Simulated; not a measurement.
# Timings for C3H8Ge2: r²SCAN, CCSD(T) and more

C3H8Ge2 (SMILES C=[C]1[CH2][GeH2][GeH2]1) has 13 atoms, and is taken here as neutral and with spin multiplicity 1. A run at the CCSD(T)/def2-SVP level (146 basis functions) needed 32 s, on 4 threads of an Arm Neoverse V2.

Neighbour distances include: Ge–Ge 2.44 Å, Ge–C 2.00 to 2.02 Å, C–C 1.35 to 1.53 Å, Ge–H 1.55 to 1.56 Å. Single points, run with an electronic-structure code. Each one ran with 4 threads of an Arm Neoverse V2.
- MP2 (def2-TZVPP, 301 functions; 21 frozen orbitals): 8.7 s; energy −4269.99494 hartree, correlation energy −1.01104 hartree
- CCSD(T) (def2-SVP, 146 functions; 21 frozen orbitals): 32 s; energy −4269.26971 hartree, correlation energy −0.94158 hartree

No cost ratio is given, since the runs differ in settings.

Another geometry was used too. Neighbour distances include: Ge–Ge 2.41 Å, Ge–C 1.98 to 2.01 Å, C–C 1.32 to 1.52 Å, Ge–H 1.52 Å. Single point, run with an electronic-structure code. Settings: def2-SVP (146 functions); no search from other starts. r²SCAN-D4 took 2.1 s on 4 threads of an Arm Neoverse V2. Result: energy −4272.39617 hartree.

The CCSD(T)/def2-SVP run was launched with `dft run input.yaml --threads 4 --pin off --max-ram 7830MiB --events-out events.jsonl --progress --plain --runs-dir runs`.

Times are wall-clock times, each measured once on a host shared with other jobs, which makes it rough. The times of the program are those of a development build of December 2026. Unless noted, its times include a search for a lower state from other starts. The results hold for the settings shown, and need not be converged.
